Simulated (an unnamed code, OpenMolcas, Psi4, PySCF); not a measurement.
# MgH at 19 levels of theory: results, times and hardware

MgH has 2 atoms, and is taken here with a charge of +1 and with spin multiplicity 1.

Neighbour distances: Mg–H 1.74 Å. Single points, computed with the unnamed code. Hardware for each run: 1 thread of an Arm Neoverse V1.

| Method | Basis | Energy (hartree) | Correlation energy (hartree) | HOMO–LUMO gap (eV) | Wall time | Notes |
| --- | --- | --- | --- | --- | --- | --- |
| PBE | cc-pVTZ (48 functions) | −200.24142 | – | 3.41 | 1.7 s |  |
| SVWN5 | cc-pVTZ (48 functions) | −199.40706 | – | 3.44 | 1.2 s |  |
| r²SCAN | cc-pVTZ (48 functions) | −200.33797 | – | 3.92 | 4.2 s |  |
| HF | cc-pVTZ (48 functions) | −199.90429 | – | 9.94 | 0.43 s |  |
| B3LYP | cc-pVTZ (48 functions) | −200.39043 | – | 4.69 | 2.1 s |  |
| HSE06 | cc-pVTZ (48 functions) | −200.25407 | – | 4.39 | 2.2 s |  |
| PBE0 | cc-pVTZ (48 functions) | −200.25958 | – | 5.16 | 1.7 s |  |
| PBE-QIDH | cc-pVTZ (48 functions) | −200.17433 | – | – | 2.5 s | 1 frozen orbital |
| MP2 | cc-pVTZ (48 functions) | −199.95153 | −0.04724 | – | 0.47 s | 1 frozen orbital |
| RPA@PBE | cc-pVTZ (48 functions) | −200.00749 | −0.11159 | – | 2.7 s | 1 frozen orbital |
| CCSD(T) | cc-pVTZ (48 functions) | −199.96326 | −0.05898 | – | 1.2 s | 1 frozen orbital |
| CCSDT | 6-31G (15 functions) | −199.90917 | −0.03044 | – | 0.48 s | 1 frozen orbital |
| CCSDT(Q) | 6-31G (15 functions) | −199.90917 | −0.03044 | – | 0.70 s | 1 frozen orbital |
| CCSDTQ | 6-31G (15 functions) | −199.90917 | −0.03044 | – | 4.8 s | 1 frozen orbital |
| full CI | 3-21G (15 functions) | −198.78397 | – | – | 4.2 s | 1 frozen orbital |

No ratio to PBE/cc-pVTZ is drawn for the higher levels, because of different settings, a very short run or possibly different loads on the hosts. MP2/cc-pVTZ gives 80 % of the correlation energy of CCSD(T)/cc-pVTZ. A busy host probably lengthened the runs of r²SCAN/cc-pVTZ, PBE-QIDH/cc-pVTZ and RPA@PBE/cc-pVTZ.

The geometry is the same as above. Single points, computed with Psi4 1.11. Settings: cc-pVTZ (48 functions). Hardware for each run: 1 thread of an Intel Xeon at 2.5 GHz (Skylake/Cascade Lake).

| Method | Energy (hartree) | Correlation energy (hartree) | HOMO–LUMO gap (eV) | Notes |
| --- | --- | --- | --- | --- |
| PBE | −200.24142 | – | 3.41 | also forces |
| r²SCAN | −200.33797 | – | 3.92 |  |
| HF | −199.90429 | – | 9.94 | also forces |
| ωB97M-V | −200.35358 | – | 8.97 |  |
| B2PLYP | −200.26030 | – | – | 1 frozen orbital; density fitting for correlation |
| MP2 | −199.95153 | −0.04724 | – | 1 frozen orbital |
| MP3 | −199.95823 | −0.05395 | – | 1 frozen orbital |
| CCSD(T) | −199.96326 | −0.05898 | – | 1 frozen orbital |

MP2 gives 80 % of the correlation energy of CCSD(T).

The geometry is the same as above. Single points, computed with PySCF 2.14.0. Settings: ccECP-cc-pVTZ (43 functions); core potential. Each one ran with 1 thread of an Arm Neoverse V1.

| Method | Energy (hartree) | Correlation energy (hartree) | HOMO–LUMO gap (eV) |
| --- | --- | --- | --- |
| PBE | −1.11733 | – | 3.48 |
| r²SCAN | −1.11784 | – | 3.97 |
| B3LYP | −1.12630 | – | 4.81 |
| B2PLYP | −1.11458 | – | – |
| MP2 | −1.10644 | −0.02977 | – |
| CISD | −1.11715 | −0.04048 | – |
| CCSD(T) | −1.11715 | −0.04048 | – |
| CCSDT | −1.11715 | −0.04048 | – |

No ratio to PBE is drawn for the higher levels, because of a very short run.

The geometry is the same as above. Single points, run with OpenMolcas 26.06.

| Method | Basis | Energy (hartree) | Correlation energy (hartree) | HOMO–LUMO gap (eV) | Hardware | Notes |
| --- | --- | --- | --- | --- | --- | --- |
| PBE | cc-pVTZ (48 functions) | −200.24142 | – | 3.41 | 1 thread, Arm Neoverse V2 |  |
| r²SCAN | cc-pVTZ (48 functions) | −200.33797 | – | 3.92 | 1 thread, Arm Neoverse V2 |  |
| HF | cc-pVTZ (48 functions) | −199.90429 | – | 9.94 | 1 thread, Arm Neoverse V2 |  |
| PBE0 | cc-pVTZ (48 functions) | −200.25958 | – | 5.16 | 1 thread, Arm Neoverse V2 |  |
| B2PLYP | cc-pVTZ (48 functions) | −200.26031 | – | – | 1 thread, Arm Neoverse V2 | 1 frozen orbital |
| MP2 | cc-pVTZ (48 functions) | −199.95153 | −0.04724 | – | 1 thread, Arm Neoverse V2 | 1 frozen orbital |
| CISD | pcseg-0 (12 functions) | −199.65588 | −0.02959 | – | 1 thread, Arm Neoverse V1 | 1 frozen orbital |
| CCSD(T) | cc-pVTZ (48 functions) | −199.96326 | −0.05898 | – | 1 thread, Arm Neoverse V2 | 1 frozen orbital |

MP2/cc-pVTZ gives 80 % of the correlation energy of CCSD(T)/cc-pVTZ.

The CCSDT/ccECP-cc-pVTZ run was launched with `OMP_NUM_THREADS=1 python run.py`.

Times are wall-clock times, each measured once on a host shared with other jobs, which makes it rough. The times of the unnamed code are those of a development build of December 2026. Unless noted, its times include a search for a lower state from other starts. Results belong to these settings; their convergence is not shown here.
